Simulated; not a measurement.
# Timings for GaO2: PBE, CCSDT(Q) and more

GaO2 has 3 atoms, and is taken here as neutral and with spin multiplicity 2. A run at the CCSDT(Q)/cc-pVDZ level (55 basis functions) took 2.2 min, on 1 thread of an Arm Neoverse V1.

Neighbour distances: Ga–O 1.63 to 1.70 Å. The geometry need not be a minimum. Single points, computed with an electronic-structure code. Settings: cc-pVDZ (55 functions). Each run used 1 thread of an Arm Neoverse V1.

| Method | Energy (hartree) | Correlation energy (hartree) | Wall time | Notes |
| --- | --- | --- | --- | --- |
| BLYP | −2075.25420 | – | 31 s | unrestricted |
| PBE | −2074.74933 | – | 36 s | unrestricted |
| r²SCAN | −2075.10140 | – | 61 s | unrestricted |
| HF | −2072.84783 | – | 11 s | unrestricted |
| B3LYP | −2075.22421 | – | 7.5 s | unrestricted |
| PBE0 | −2074.76044 | – | 15 s | unrestricted |
| ωB97M-V | −2075.02494 | – | 88 s | unrestricted |
| B2PLYP | −2074.63917 | – | 49 s | 16 frozen orbitals; unrestricted |
| MP2 | −2073.25107 | −0.40711 | 9.0 s | 16 frozen orbitals; restricted open-shell |
| RPA@PBE | −2073.43407 | −0.68080 | 58 s | 16 frozen orbitals; unrestricted |
| CCSD(T) | −2073.27475 | −0.42693 | 50 s | 16 frozen orbitals; unrestricted |
| CCSDT(Q) | −2073.28402 | −0.43618 | 2.2 min | 16 frozen orbitals; unrestricted |

No ratio to PBE is drawn for the higher levels, because of different settings or searches for a lower state. CCSDT(Q) lies 9.27 millihartree below CCSD(T). The T1 diagnostic reaches 0.086, so coupled cluster is less dependable here than usual.

Neighbour distances at the start: Ga–O 1.69 Å. Geometry optimisations, run with an electronic-structure code. Settings: def2-TZVPP (110 functions); unrestricted. Each run used 2 threads of a virtual AMD Turin (Zen 5).

| Method | Energy (hartree) | Correlation energy (hartree) | Wall time | Notes |
| --- | --- | --- | --- | --- |
| PBE-D4 | −2074.85605 | – | 7.7 s |  |
| r²SCAN-D4 | −2075.20483 | – | 18 s |  |
| B3LYP-D4 | −2075.33040 | – | 11 s |  |
| B2PLYP | −2074.82263 | – | 53 s | 11 frozen orbitals |
| MP2 | −2073.60980 | −0.65716 | 30 s | 11 frozen orbitals |

No ratio to PBE-D4 is drawn for the higher levels, because of different settings or possibly different numbers of steps.

Neighbour distances: Ga–O 1.69 Å. Single points, run with an electronic-structure code. Each run used 1 thread of an Arm Neoverse V1.

| Method | Basis | Energy (hartree) | Wall time | Notes |
| --- | --- | --- | --- | --- |
| PBE | cc-pVDZ (55 functions) | −2074.75327 | 4.4 s | unrestricted |
| full CI | STO-3G (28 functions) | −2048.71928 | 2.4 s | 16 frozen orbitals; restricted open-shell; no search from other starts |

No cost ratio is given, since the runs differ in settings.

The CCSDT(Q)/cc-pVDZ run was launched with `dft run in.yaml --threads 1 --pin off --events-out ev --progress --plain --max-ram 2393MiB`.

Each time is the wall time of a single run on a shared host, where other jobs can slow it. The program was a development build of December 2026, and later builds may differ in speed. Unless noted, its times include a search for a lower state from other starts. The results hold for the settings shown, and need not be converged.
